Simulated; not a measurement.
# The cost of calculations on Al2NHF2

Al2NHF2 (SMILES [F][Al]([F])[NH][Al]) has 6 atoms, and is taken here as neutral and with spin multiplicity 1. A run at the MP2/def2-TZVPP level (191 basis functions) needed 9.9 s, on 1 thread of an Arm Neoverse N1. Every run below took under a minute.

Neighbour distances: Al–F 1.66 Å, Al–N 1.77 to 1.83 Å, N–H 1.02 Å. Single points, run with an electronic-structure code. Each run used 1 thread of an Arm Neoverse N1.
- PBE0 (def2-TZVPD, 212 functions; also forces): 22 s; energy −739.75898 hartree, HOMO–LUMO gap 5.05 eV, dipole 2.29 D
- MP2 (def2-TZVPP, 191 functions; 13 frozen orbitals): 9.9 s; energy −738.93539 hartree, correlation energy −0.83654 hartree
- CCSD(T) (def2-SVP, 83 functions; 13 frozen orbitals): 8.4 s; energy −738.27588 hartree, correlation energy −0.67511 hartree

No ratio to PBE0/def2-TZVPD is drawn for MP2/def2-TZVPP or CCSD(T)/def2-SVP, since the runs differ in settings.

The MP2/def2-TZVPP run was launched with `dft run input.yaml --threads 1 --pin off --max-ram 2610MiB --events-out events.jsonl --progress --plain --runs-dir runs`.

Each time is the wall time of a single run on a host shared with other jobs, which makes it rough. The program was a development build of December 2026, and later builds may differ in speed. Unless noted, its times include a search for a lower state from other starts. The results hold for the settings shown, and need not be converged.
